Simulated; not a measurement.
Timings for Ge63Sb: r²SCAN and HSE06

The system is a supercell of composition Ge63Sb with a charge of +2 per cell. A run at the HSE06 level (64 atoms, 1×1×1 shifted k mesh) needed 2.6 min, on one NVIDIA GB300 GPU and 8 threads of an Arm Neoverse V2. Every run below took under five minutes.

Cell: 64 atoms, edges of 11.351 Å, angles of 90°, 22.85 Å³ per atom. Single points with forces, populations and analysis of states, run with an electronic-structure code. Settings: a 1×1×1 shifted k mesh; spin-polarised; symmetry off. Each run used one NVIDIA GB300 GPU and 8 threads of an Arm Neoverse V2.

Method  Basis        Gap (eV)  Largest force (eV/Å)  Net moment (μB)  Wall time
r²SCAN  PAW, 500 eV  0.07      0.034                 0.93             15 s
HSE06   PAW, 420 eV  –         0.068                 –                2.6 min

No ratio is drawn from the two times, since the runs differ in settings. At one k point in this cell, the results of HSE06 may be off.

The HSE06 run was launched with:
    dft run in.yaml --threads 8 --pin off --max-ram 118750MiB --runs-dir r --events-out ev --progress --plain --backend cuda --devices 0,

Times are wall-clock times, each measured once on a host shared with other jobs, which makes it rough. Other jobs may have used the GPU too. The program was a development build of December 2026, and later builds may differ in speed. With spin, its times can include a search for a lower state. Gaps lie between the cell's highest filled and lowest empty level on the k mesh. The results hold for the settings shown, and need not be converged.
